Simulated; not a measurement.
# The cost of calculations on C3H7BrO2Si

C3H7BrO2Si (SMILES CC(=O)O[SiH](C)Br) has 14 atoms, and is taken here as neutral and with spin multiplicity 1. A run at the CCSD(T)/def2-SVP level (155 basis functions) needed 43 s, on 4 threads of an Arm Neoverse V2.

Neighbour distances include: Si–Br 2.24 Å, Si–O 1.74 Å, Si–C 1.86 Å, C–O 1.22 to 1.36 Å. Single points, computed with an electronic-structure code. Hardware for each run: 4 threads of an Arm Neoverse V2.

| Method | Basis | Energy (hartree) | Correlation energy (hartree) | Wall time | Notes |
| --- | --- | --- | --- | --- | --- |
| MP2 | def2-TZVPP (343 functions) | −3130.37064 | −1.36134 | 9.3 s | 19 frozen orbitals |
| CCSD(T) | def2-SVP (155 functions) | −3129.45598 | −1.18376 | 43 s | 19 frozen orbitals |

No cost ratio is given, since the runs differ in settings.

Another geometry was used too. Neighbour distances include: Si–Br 2.21 Å, Si–O 1.65 Å, Si–C 1.88 Å, C–O 1.20 to 1.34 Å. Single point, run with an electronic-structure code. Settings: def2-SVP (155 functions); no search from other starts. r²SCAN-D4 took 1.9 s on 4 threads of an Arm Neoverse V2. Result: energy −3131.96844 hartree.

The CCSD(T)/def2-SVP run was launched with `dft run input.yaml --threads 4 --pin off --max-ram 7830MiB --events-out events.jsonl --progress --plain --runs-dir runs`.

Each time is the wall time of a single run on a host shared with other jobs, which makes it rough. The program was a development build of December 2026, and later builds may differ in speed. Unless noted, its times include a search for a lower state from other starts. The results hold for the settings shown, and need not be converged.
